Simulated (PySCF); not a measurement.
# C4H9BN2 at 2 levels of theory: results, times and hardware

C4H9BN2 (SMILES C#CB(N)NCC) has 16 atoms, and is taken here as neutral and with spin multiplicity 1. An NMR calculation at the PBE0/pcSseg-1 level (164 basis functions) needed 18 s in PySCF, on 1 thread of an Intel Xeon Platinum 8488C (Sapphire Rapids). Every run below took under a minute.

Neighbour distances include: C–N 1.44 Å, C–C 1.22 to 1.52 Å, B–N 1.42 Å, B–C 1.55 Å. NMR calculations, computed with PySCF 2.14.0 (with in-house routines). Settings: pcSseg-1 (164 functions); density fitting. Each run used 1 thread of an Intel Xeon Platinum 8488C (Sapphire Rapids).

| Method | Mean C shielding (ppm) | Mean H shielding (ppm) | HOMO–LUMO gap (eV) | Wall time | Notes |
| --- | --- | --- | --- | --- | --- |
| CAM-B3LYP | 119.5 | 29.38 | 9.39 | 21 s |  |
| PBE0 | 122.0 | 29.28 | 6.86 | 18 s | also field gradients |

No ratio is drawn from the two times, since the runs differ in settings.

Each time is the wall time of a single run on a shared host, where other jobs can slow it. Results belong to these settings; their convergence is not shown here.
